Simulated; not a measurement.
# The cost of calculations on C9H10

C9H10 has 19 atoms, and is taken here with a charge of −1 and with spin multiplicity 2. A run at the B2GP-PLYP/def2-SVPD level (260 basis functions) needed 2.6 min, on 2 threads of an AMD EPYC 7R13 (Zen 3). Every run below took under five minutes.

Neighbour distances: C–C 1.38 to 1.54 Å, C–H 1.08 to 1.10 Å. Single point with forces, run with an electronic-structure code. Settings: def2-SVPD (260 functions); unrestricted; density fitting. B2GP-PLYP (9 frozen orbitals) took 2.6 min on 2 threads of an AMD EPYC 7R13 (Zen 3). Result: energy −348.21976 hartree.

Another geometry was used too. Neighbour distances: C–C 1.55 to 1.72 Å, C–H 1.21 to 1.23 Å. The geometry need not be a minimum. Single point, computed with an electronic-structure code. Settings: def2-SVPD (260 functions); unrestricted. r²SCAN0 took 3.2 min on 2 threads of an AMD EPYC 7R13 (Zen 3). Result: energy −348.22889 hartree.

The B2GP-PLYP run was launched with `dft run in.yaml --threads 2 --pin off --events-out ev --progress --plain --max-ram 22528MiB --backend cpu`.

Each time is the wall time of a single run on a host shared with other jobs, which makes it rough. The program was a development build of December 2026, and later builds may differ in speed. Unless noted, its times include a search for a lower state from other starts. The results hold for the settings shown, and need not be converged.
